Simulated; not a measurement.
# How long does HSE06 take for Li63HfO32?

The system is a supercell of composition Li63HfO32 with a charge of +2 per cell. A run at the HSE06 level (96 atoms, 1×1×1 shifted k mesh) finished in 25 s, on one NVIDIA GB200 GPU and 8 threads of an Arm Neoverse V2.

Cell: 96 atoms, edges of 9.160 Å, angles of 90°, 8.01 Å³ per atom. Single point with forces, populations and analysis of states, computed with an electronic-structure code. Settings: plane waves to 420 eV with PAW; a 1×1×1 shifted k mesh; spin-polarised; symmetry off. HSE06 took 25 s on one NVIDIA GB200 GPU and 8 threads of an Arm Neoverse V2. Result: gap 2.04 eV, largest force 0.289 eV/Å, net moment 1.00 μB.

Starting cell: 96 atoms, edges of 9.160 Å, angles of 90°, 8.01 Å³ per atom. Its atoms' positions may differ from those above. Relaxation of the atoms, run with an electronic-structure code. Further output: populations. Settings: plane waves to 420 eV with PAW; a 1×1×1 shifted k mesh; spin-polarised; symmetry off. PBEsol took 15 s on one NVIDIA GB200 GPU and 8 threads of an Arm Neoverse V2. Result: gap 0.89 eV, net moment 1.00 μB.

The HSE06 run was launched with `dft run in.yaml --threads 8 --pin off --max-ram 118750MiB --runs-dir r --events-out ev --progress --plain --backend cuda --devices 0, --max-vram 170GiB`.

Each time is the wall time of a single run on a shared host, where other jobs can slow it. Other jobs may have used the GPU too. The times of the program are those of a development build of December 2026. With spin, its times can include a search for a lower state. Gaps lie between the cell's highest filled and lowest empty level on the k mesh. Results belong to these settings; their convergence is not shown here.
